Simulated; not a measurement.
# The cost of calculations on CH2ClGe

CH2ClGe has 5 atoms, and is taken here with a charge of +1 and with spin multiplicity 1. A run at the CCSD(T)/def2-TZVPP level (149 basis functions) took 14 s, on 1 thread of an Intel Xeon 6975P-C (Granite Rapids). Every run below took under a minute.

Neighbour distances: Ge–Cl 2.38 Å, Ge–C 1.98 Å, C–Cl 1.84 Å, C–H 1.10 Å. Single points, run with an electronic-structure code. Hardware for each run: 1 thread of an Intel Xeon 6975P-C (Granite Rapids).

| Method | Basis | Energy (hartree) | Correlation energy (hartree) | HOMO–LUMO gap (eV) | Wall time | Notes |
| --- | --- | --- | --- | --- | --- | --- |
| PBE0 | def2-TZVPD (155 functions) | −2575.77084 | – | 5.06 | 4.5 s | also forces |
| CCSD(T) | def2-TZVPP (149 functions) | −2574.25354 | −0.61623 | – | 14 s | 15 frozen orbitals |

No ratio is drawn from the two times, since the runs differ in settings.

Another geometry was used too. Neighbour distances: Ge–Cl 2.25 Å, Ge–C 2.01 Å, C–Cl 1.83 Å, C–H 1.09 Å. Single point, computed with an electronic-structure code. Settings: def2-SVP (74 functions); no search from other starts. r²SCAN-D4 took 0.91 s on 1 thread of an Intel Xeon 6975P-C (Granite Rapids). Result: energy −2575.69682 hartree, HOMO–LUMO gap 3.58 eV.

The CCSD(T)/def2-TZVPP run was launched with `dft run input.yaml --threads 1 --pin off --max-ram 2610MiB --events-out events.jsonl --progress --plain --runs-dir runs`.

Times are wall-clock times, each measured once on a shared host, where other jobs can slow it. The times of the program are those of a development build of December 2026. Unless noted, its times include a search for a lower state from other starts. The results hold for the settings shown, and need not be converged.
